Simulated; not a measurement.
# C6H3BrN2 at 3 levels of theory: results, times and hardware

C6H3BrN2 (SMILES C#Cc1cc(Br)ncn1) has 12 atoms, and is taken here as neutral and with spin multiplicity 1. A run at the CCSD(T)/def2-SVP level (159 basis functions) needed 85 s, on 2 threads of an Intel Xeon Platinum 8488C (Sapphire Rapids). Every run below took under five minutes.

Neighbour distances: C–Br 1.91 Å, C–N 1.32 to 1.36 Å, C–C 1.22 to 1.43 Å, C–H 1.08 to 1.10 Å. Single points, run with an electronic-structure code. Hardware for each run: 2 threads of an Intel Xeon Platinum 8488C (Sapphire Rapids).

| Method | Basis | Energy (hartree) | Correlation energy (hartree) | Wall time | Notes |
| --- | --- | --- | --- | --- | --- |
| MP2 | def2-TZVPP (338 functions) | −2911.88875 | −1.58093 | 24 s | 17 frozen orbitals |
| CCSD(T) | def2-SVP (159 functions) | −2911.00172 | −1.38989 | 85 s | 17 frozen orbitals |

No cost ratio is given, since the runs differ in settings.

Another geometry was used too. Neighbour distances: C–Br 1.90 Å, C–N 1.31 to 1.34 Å, C–C 1.20 to 1.42 Å, C–H 1.05 to 1.08 Å. Single point, computed with an electronic-structure code. Settings: def2-SVP (159 functions); no search from other starts. r²SCAN-D4 took 2.9 s on 2 threads of an Intel Xeon Platinum 8488C (Sapphire Rapids). Result: energy −2913.26015 hartree, HOMO–LUMO gap 3.74 eV.

The CCSD(T)/def2-SVP run was launched with `dft run input.yaml --threads 2 --pin off --max-ram 5220MiB --events-out events.jsonl --progress --plain --runs-dir runs`.

Each time is the wall time of a single run on a host shared with other jobs, which makes it rough. The times of the program are those of a development build of December 2026. Unless noted, its times include a search for a lower state from other starts. The results hold for the settings shown, and need not be converged.
